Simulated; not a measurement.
# BH3F at 2 levels of theory: results, times and hardware

BH3F has 5 atoms, and is taken here as neutral and with spin multiplicity 2. A geometry optimisation at the B3LYP-D4/def2-TZVP level (80 basis functions) took 5.0 s, on 2 threads of an Arm Neoverse V2. Every run below took under ten seconds.

Neighbour distances at the start: B–F 1.30 Å, B–H 1.20 Å, H–H 0.71 Å. No bond of normal length joins BHF and H2, which come within 2.40 Å. Geometry optimisation, run with an electronic-structure code. Settings: def2-mTZVP (47 functions); unrestricted. PBE0 took 7.6 s on 1 thread of an AMD EPYC 7R43 (Zen 3). Result: energy −126.33198 hartree, dipole 0.66 D.

Neighbour distances at the start: B–F 1.30 Å, B–H 1.20 Å, H–H 0.71 Å. No bond of normal length joins BHF and H2, which come within 2.40 Å. Geometry optimisation, computed with an electronic-structure code. Settings: def2-TZVP (80 functions); unrestricted. B3LYP-D4 took 5.0 s on 2 threads of an Arm Neoverse V2. Result: energy −126.49346 hartree, dipole 0.66 D.

The B3LYP-D4/def2-TZVP run was launched with `dft run input.yaml --threads 2 --pin off --max-ram 3072MiB --backend cpu --events-out ev --progress --plain --runs-dir out`.

Each time is the wall time of a single run on a shared host, where other jobs can slow it. The times of the program are those of a development build of December 2026. Unless noted, its times include a search for a lower state from other starts. The results hold for the settings shown, and need not be converged.
